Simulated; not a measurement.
# What HF and r²SCAN cost for C3H7F2In

C3H7F2In (SMILES CC(F)[CH2][InH][F]) has 13 atoms, and is taken here as neutral and with spin multiplicity 1. A run at the r²SCAN-D4/def2-SVP level (131 basis functions) needed 3.3 s, on 2 threads of an Arm Neoverse V1. Every run below took under ten seconds.

Neighbour distances include: In–F 1.97 Å, In–C 2.24 Å, C–F 1.41 Å, C–C 1.51 Å. Single points, run with an electronic-structure code. Each run used 2 threads of an Arm Neoverse V1.

| Method | Basis | Energy (hartree) | HOMO–LUMO gap (eV) | Wall time | Notes |
| --- | --- | --- | --- | --- | --- |
| r²SCAN-D4 | def2-SVP (131 functions) | −508.03061 | 5.23 | 3.3 s | no search from other starts; core potential |
| HF | STO-3G (59 functions) | −5995.25372 | – | 0.64 s |  |

No ratio is drawn from the two times, since the runs differ in settings.

The r²SCAN-D4/def2-SVP run was launched with `dft run input.yaml --threads 2 --pin off --max-ram 6090MiB --events-out events.jsonl --progress --plain --runs-dir runs`.

Each time is the wall time of a single run on a host shared with other jobs, which makes it rough. The program was a development build of December 2026, and later builds may differ in speed. Unless noted, its times include a search for a lower state from other starts. Results belong to these settings; their convergence is not shown here.
